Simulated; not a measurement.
# How long does r²SCAN take for GaBGeHF?

GaBGeHF has 5 atoms, and is taken here as neutral and with spin multiplicity 3, which need not be its ground state. A run at the r²SCAN-D4/def2-SVP level (97 basis functions) finished in 3.9 s, on 2 threads of an Intel Xeon Platinum 8259CL (Cascade Lake).

Neighbour distances include: Ga–Ge 2.96 Å, B–Ge 2.01 Å, Ga–B 2.30 Å, B–F 1.34 Å. Single points, computed with an electronic-structure code. Settings: unrestricted. Each run used 2 threads of an Intel Xeon Platinum 8259CL (Cascade Lake).

| Method | Basis | Energy (hartree) | Wall time | Notes |
| --- | --- | --- | --- | --- |
| r²SCAN-D4 | def2-SVP (97 functions) | −4126.44530 | 3.9 s | no search from other starts |
| HF | STO-3G (47 functions) | −4075.65194 | 16 s |  |

No cost ratio is given, since the runs differ in settings. ⟨S²⟩ of the unrestricted determinant reaches 2.54, against 2.00 for a pure spin state.

The r²SCAN-D4/def2-SVP run was launched with `dft run input.yaml --threads 2 --pin off --max-ram 4350MiB --events-out events.jsonl --progress --plain --runs-dir runs`.

Each time is the wall time of a single run on a host shared with other jobs, which makes it rough. The program was a development build of December 2026, and later builds may differ in speed. Unless noted, its times include a search for a lower state from other starts. Results belong to these settings; their convergence is not shown here.
